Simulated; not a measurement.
Ca2Si: results and run times by method

The system is a crystal of composition Ca2Si. A relaxation of cell and atoms at the r²SCAN+rVV10 level (6 atoms, 12×12×2 k mesh) needed 2.0 min, on 2 threads of an Arm Neoverse V1. Every run below took under five minutes.

Starting cell: 6 atoms, space group P6_3/mmc, edges of 3.749, 3.749 and 15.046 Å, angles of 90°, 90° and 120°, 30.53 Å³ per atom. Relaxation of cell and atoms, computed with an electronic-structure code. Settings: plane waves to 500 eV with PAW; a 12×12×2 k mesh; no spin polarisation. r²SCAN+rVV10 took 2.0 min on 2 threads of an Arm Neoverse V1. Result: relaxed volume 31.61 Å³/atom, no gap.

Starting cell: 6 atoms, space group P1, edges of 3.725, 3.737 and 14.869 Å, angles of 89.4°, 89.5° and 120.2°, 29.82 Å³ per atom. Relaxation of cell and atoms, run with an electronic-structure code. Settings: plane waves to 420 eV with PAW; a 6×6×2 k mesh; no spin polarisation. PBEsol took 61 s on 2 threads of an Arm Neoverse V1. Result: relaxed volume 30.03 Å³/atom, no gap.

The r²SCAN+rVV10 run was launched with:
    dft run input.yaml --threads 2 --pin off --max-ram 2211MiB --backend cpu --events-out ev --progress --plain --runs-dir out

Times are wall-clock times, each measured once on a host shared with other jobs, which makes it rough. The times of the program are those of a development build of December 2026. The results hold for the settings shown, and need not be converged.
